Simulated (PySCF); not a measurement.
# What BLYP and B3LYP cost for C2H3NO3Si

C2H3NO3Si (SMILES N#C[SiH](O)OC=O) has 10 atoms, and is taken here as neutral and with spin multiplicity 1. An NMR calculation at the B3LYP/pcSseg-1 level (141 basis functions) finished in 13 s in PySCF, on 1 thread of an Arm Neoverse V1. Every run below took under a minute.

Neighbour distances include: Si–O 1.63 to 1.71 Å, Si–C 1.85 Å, C–O 1.20 to 1.33 Å, C–N 1.16 Å. NMR calculations, run with PySCF 2.14.0 (with in-house routines). Settings: pcSseg-1 (141 functions); density fitting. Hardware for each run: 1 thread of an Arm Neoverse V1.

| Method | Mean C shielding (ppm) | Mean H shielding (ppm) | HOMO–LUMO gap (eV) | Wall time |
| --- | --- | --- | --- | --- |
| BLYP | 34.0 | 25.95 | 5.25 | 18 s |
| B3LYP | 33.7 | 26.02 | 7.49 | 13 s |
| CAM-B3LYP | 33.2 | 25.96 | 10.69 | 17 s |
| PBE0 | 37.7 | 25.88 | 8.02 | 13 s |

At the same numerical settings on the same kind of machine, PBE0 took about 0.72 times as long as BLYP. A ratio under one can come from fewer iterations or a quieter host.

Each time is the wall time of a single run on a shared host, where other jobs can slow it. Results belong to these settings; their convergence is not shown here.
